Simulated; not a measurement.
What BLYP and CCSD(T) cost for CH9BN2Si

CH9BN2Si (SMILES CN[SiH2]BN) has 14 atoms, and is taken here as neutral and with spin multiplicity 1. A run at the CCSD(T)/def2-TZVPP level (292 basis functions) took 2.4 min, on 4 threads of an Intel Xeon Platinum 8488C (Sapphire Rapids). Every run below took under five minutes.

Neighbour distances include: Si–N 1.74 Å, B–Si 2.02 Å, C–N 1.45 Å, B–N 1.39 Å. Single points, computed with an electronic-structure code. Each run used 4 threads of an Intel Xeon Platinum 8488C (Sapphire Rapids).

Method      Basis                       Energy (hartree)  Correlation energy (hartree)  HOMO–LUMO gap (eV)  Dipole (D)  Wall time  Notes
BLYP-D4     def2-TZVPP (292 functions)  −467.43075        –                             3.93                –           1.8 s
revPBE-D4   def2-TZVPP (292 functions)  −467.40636        –                             3.91                –           1.7 s
B97M-V      def2-TZVPP (292 functions)  −467.41313        –                             4.43                –           5.5 s
r²SCAN-D4   def2-TZVPP (292 functions)  −467.36231        –                             4.39                2.53        3.3 s      also forces
HSE06-D4    def2-TZVPP (292 functions)  −467.14608        –                             5.35                –           2.7 s
PBE0-D4     def2-TZVPP (292 functions)  −467.16390        –                             6.13                –           2.4 s
r²SCAN0-D4  def2-TZVPP (292 functions)  −467.34213        –                             6.47                –           3.3 s
PBE-QIDH    def2-TZVPP (292 functions)  −467.04666        –                             –                   –           4.7 s      9 frozen orbitals
MP2         def2-QZVPP (568 functions)  −466.66087        −0.88881                      –                   –           23 s       9 frozen orbitals
RPA@PBE     def2-TZVPP (292 functions)  −467.11772        −1.41986                      –                   –           4.5 s      9 frozen orbitals
CCSD(T)     def2-TZVPP (292 functions)  −466.67536        −0.92108                      –                   –           2.4 min    9 frozen orbitals

On like hardware and at like settings, PBE-QIDH/def2-TZVPP took about 2.6 times as long as BLYP-D4/def2-TZVPP, RPA@PBE/def2-TZVPP about 2.5 times and CCSD(T)/def2-TZVPP about 81 times. No ratio to BLYP-D4/def2-TZVPP is drawn for r²SCAN-D4/def2-TZVPP or MP2/def2-QZVPP, since the runs differ in settings.

The CCSD(T)/def2-TZVPP run was launched with:
    dft run in.yaml --threads 4 --pin off --events-out ev --progress --plain --max-ram 10444MiB

Times are wall-clock times, each measured once on a shared host, where other jobs can slow it. The program was a development build of December 2026, and later builds may differ in speed. Unless noted, its times include a search for a lower state from other starts. Results belong to these settings; their convergence is not shown here.
